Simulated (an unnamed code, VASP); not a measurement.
# Timings for MgAu2Sn2: r²SCAN

The system is a crystal of composition MgAu2Sn2. A relaxation of cell and atoms at the r²SCAN level (5 atoms, 12×12×12 k mesh) took 16 min in the unnamed code, on 1 thread of an Arm Neoverse V1.

Starting cell: 5 atoms, space group I4/mmm, edges of 6.695 Å, angles of 140.4°, 140.4° and 57.3°, 24.20 Å³ per atom. Relaxation of cell and atoms, computed with the unnamed code. Settings: plane waves to 500 eV with PAW; a 12×12×12 k mesh; no spin polarisation. r²SCAN took 16 min on 1 thread of an Arm Neoverse V1. Result: relaxed volume 23.79 Å³/atom, no gap.

Another cell: 5 atoms, space group I4/mmm, edges of 6.949 Å, angles of 143.7°, 143.7° and 52.2°, 23.36 Å³ per atom. Single point with forces and stress, computed with VASP 6.6.1. Settings: plane waves to 520 eV with PAW (Au, Mg, Sn_d); a 12×12×12 k mesh; no spin polarisation; PBEsol. Result: no gap, pressure −0.1 GPa, largest force 0.009 eV/Å.

The r²SCAN run was launched with `dft run input.yaml --threads 1 --pin off --max-ram 2560MiB --backend cpu --events-out ev --progress --plain --runs-dir out`.

Times are wall-clock times, each measured once on a shared host, where other jobs can slow it. The times of the unnamed code are those of a development build of December 2026. The results hold for the settings shown, and need not be converged.
